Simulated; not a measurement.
# GaBi at 3 levels of theory: results, times and hardware

The system is a crystal of composition GaBi. A run at the HSE06 level (2 atoms, 4×4×4 k mesh) took 11 s, on 4 threads of an Arm Neoverse N1. Every run below took under a minute.

Cell: 2 atoms, space group Fm-3m, edges of 4.196 Å, angles of 60°, 26.13 Å³ per atom. Single points with forces and stress, computed with an electronic-structure code. Settings: no spin polarisation. Each one ran with 4 threads of an Arm Neoverse N1.

| Method | Basis | k mesh | Gap (eV) | Pressure (GPa) | Wall time |
| --- | --- | --- | --- | --- | --- |
| PBE | PAW, 420 eV | 6×6×6 | none | 1.8 | 0.73 s |
| r²SCAN | PAW, 500 eV | 6×6×6 | none | 0.0 | 1.8 s |
| HSE06 | PAW, 420 eV | 4×4×4 | none | 1.3 | 11 s |

No ratio to PBE is drawn for r²SCAN or HSE06, since the runs differ in settings.

The HSE06 run was launched with `dft run input.yaml --threads 4 --pin off --max-ram 3686MiB --backend cpu --events-out ev --progress --plain --runs-dir out`.

Each time is the wall time of a single run on a host shared with other jobs, which makes it rough. The times of the program are those of a development build of December 2026. The 4×4×4 mesh is coarse, and a denser one would cost more. The results hold for the settings shown, and need not be converged.
